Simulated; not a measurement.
# BeCd3Te4: results and run times by method

The system is a crystal of composition BeCd3Te4. A run at the r²SCAN level (8 atoms, 6×6×6 k mesh) needed 1.8 min, on 1 thread of an Intel Xeon Platinum 8259CL (Cascade Lake).

Cell: 8 atoms, space group I-42m, edges of 7.781 Å, angles of 131.6°, 131.6° and 70.9°, 32.24 Å³ per atom. Single points with forces and stress, computed with an electronic-structure code. Settings: a 6×6×6 k mesh; no spin polarisation. Hardware for each run: 1 thread of an Intel Xeon Platinum 8259CL (Cascade Lake).

| Method | Basis | Gap (eV) | Pressure (GPa) | Largest force (eV/Å) | Wall time | Notes |
| --- | --- | --- | --- | --- | --- | --- |
| PBE | PAW, 420 eV | 1.07 | 0.0 | 0.006 | 3.9 min | also DOS and populations |
| r²SCAN | PAW, 500 eV | 1.56 | −0.9 | 0.112 | 1.8 min |  |

No cost ratio is given, since the runs differ in settings.

The r²SCAN run was launched with `dft run input.yaml --threads 1 --pin off --max-ram 2560MiB --backend cpu --events-out ev --progress --plain --runs-dir out`.

Each time is the wall time of a single run on a host shared with other jobs, which makes it rough. The program was a development build of December 2026, and later builds may differ in speed. Gaps are read on the k mesh, which can miss the band edges. Results belong to these settings; their convergence is not shown here.
